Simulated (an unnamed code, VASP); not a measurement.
# RhGe at 2 levels of theory: results, times and hardware

The system is a crystal of composition RhGe. A run at the r²SCAN level (4 atoms, 8×8×5 k mesh) needed 4.3 min in VASP, with 1 MPI rank on an Intel Xeon.

Starting cell: 4 atoms, space group P6_3mc, edges of 3.550, 3.550 and 5.686 Å, angles of 90°, 90° and 120°, 15.52 Å³ per atom. Relaxation of cell and atoms, computed with the unnamed code. Settings: plane waves to 420 eV with PAW; a 6×6×4 k mesh; no spin polarisation; PBE. Result: relaxed volume 19.22 Å³/atom, no gap.

Another cell: 4 atoms, space group P6_3/mmc, edges of 3.709, 3.709 and 4.914 Å, angles of 90°, 90° and 60°, 14.63 Å³ per atom. Single point with forces and stress, computed with VASP 6.6.1. Settings: plane waves to 550 eV with PAW (Ge_d, Rh_pv); an 8×8×5 k mesh; no spin polarisation. r²SCAN took 4.3 min with 1 MPI rank on an Intel Xeon. Result: no gap, pressure 24.1 GPa.

The time of r²SCAN includes a first step with PBE, which took 56 s.

Each step of the r²SCAN run was launched with `mpirun -np 1 vasp_std > vasp.out`.

Times are wall-clock times, each measured once on a shared host, where other jobs can slow it. The results hold for the settings shown, and need not be converged.
